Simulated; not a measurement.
# How long does PBE0 take for C4H9NSi2?

C4H9NSi2 (SMILES C#C[SiH](C=C)N[SiH3]) has 16 atoms, and is taken here as neutral and with spin multiplicity 3, which need not be its ground state. A run at the PBE0/def2-SVPD level (220 basis functions) needed 10 s, on 2 threads of an Intel Xeon 6975P-C (Granite Rapids). Every run below took under a minute.

Neighbour distances include: Si–N 1.74 Å, Si–C 1.85 to 1.86 Å, C–C 1.22 to 1.34 Å, Si–H 1.49 to 1.50 Å. Single point, run with an electronic-structure code. Settings: def2-SVPD (220 functions); unrestricted. PBE0 took 10 s on 2 threads of an Intel Xeon 6975P-C (Granite Rapids). Result: energy −790.55791 hartree.

Another geometry was used too. Neighbour distances include: Si–N 1.73 to 1.74 Å, Si–C 1.86 to 1.88 Å, C–C 1.20 to 1.32 Å, Si–H 1.46 to 1.47 Å. Single point, computed with an electronic-structure code. Settings: def2-SVP (151 functions); unrestricted; no search from other starts. r²SCAN-D4 took 3.9 s on 2 threads of an Intel Xeon 6975P-C (Granite Rapids). Result: energy −790.86086 hartree.

The PBE0/def2-SVPD run was launched with `dft run input.yaml --threads 2 --pin off --max-ram 5220MiB --events-out events.jsonl --progress --plain --runs-dir runs`.

Each time is the wall time of a single run on a shared host, where other jobs can slow it. The program was a development build of December 2026, and later builds may differ in speed. Unless noted, its times include a search for a lower state from other starts. The results hold for the settings shown, and need not be converged.
